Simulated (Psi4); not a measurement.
# Timings for B2H2F2: CAM-B3LYP, B3LYP and more

B2H2F2 (SMILES [BH2-]B(F)F) has 6 atoms, and is taken here with a charge of −1 and with spin multiplicity 4, which need not be its ground state. A run at the B3LYP/def2-SVPD level (102 basis functions) needed 41 s in Psi4, on 1 thread of an Intel Xeon Platinum 8488C (Sapphire Rapids). Every run below took under five minutes.

Neighbour distances: B–F 1.42 Å, B–B 1.57 Å, B–H 1.21 Å. Single points, run with Psi4 1.11. Settings: def2-SVPD (102 functions); unrestricted. Each one ran with 1 thread of an Intel Xeon Platinum 8488C (Sapphire Rapids).

| Method | Energy (hartree) | Wall time | Notes |
| --- | --- | --- | --- |
| B3LYP | −250.28120 | 41 s |  |
| CAM-B3LYP | −250.18471 | 75 s | also forces |
| M06-2X | −250.17058 | 1.8 min | also forces |

No ratio to B3LYP is drawn for CAM-B3LYP or M06-2X, since the runs differ in settings. The highest filled level lies above zero in at least one run, where the extra charge is then held only by the finite basis.

The B3LYP run was launched with `psi4 -n 1 b2f2h2.dat b2f2h2.out`.

Each time is the wall time of a single run on a shared host, where other jobs can slow it. Results belong to these settings; their convergence is not shown here.
